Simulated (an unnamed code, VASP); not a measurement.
# CaGeH6 at 2 levels of theory: results, times and hardware

The system is a crystal of composition CaGeH6. A relaxation of cell and atoms at the r²SCAN+rVV10 level (8 atoms, 6×6×6 k mesh) took 12 min in VASP, with 1 MPI rank on an AMD EPYC (Zen 5).

Starting cell: 8 atoms, space group Fm-3m, edges of 5.446 Å, angles of 60°, 14.28 Å³ per atom. Relaxation of cell and atoms, computed with VASP 6.6.1. Settings: plane waves to 550 eV with PAW (Ca_sv, Ge_d, H); a 6×6×6 k mesh; no spin polarisation. r²SCAN+rVV10 took 12 min with 1 MPI rank on an AMD EPYC (Zen 5). Result: relaxed volume 14.16 Å³/atom, gap 1.62 eV.

The time of r²SCAN+rVV10 includes a first relaxation with PBE, which took 3.7 min.

Starting cell: 8 atoms, space group P1, edges of 5.310, 5.488 and 5.391 Å, angles of 60.8°, 60.6° and 60.5°, 14.08 Å³ per atom. Relaxation of cell and atoms, run with the unnamed code. Further output: fields on a grid. Settings: plane waves to 420 eV with PAW; a 4×4×4 k mesh; no spin polarisation; PBEsol on 4 threads of an Intel Xeon at 2.5 GHz (Skylake/Cascade Lake). Result: relaxed volume 8.66 Å³/atom, no gap.

Each step of the r²SCAN+rVV10 run was launched with `mpirun -np 1 vasp_std > vasp.out`.

Times are wall-clock times, each measured once on a shared host, where other jobs can slow it. Gaps are read on the k mesh, which can miss the band edges. The results hold for the settings shown, and need not be converged.
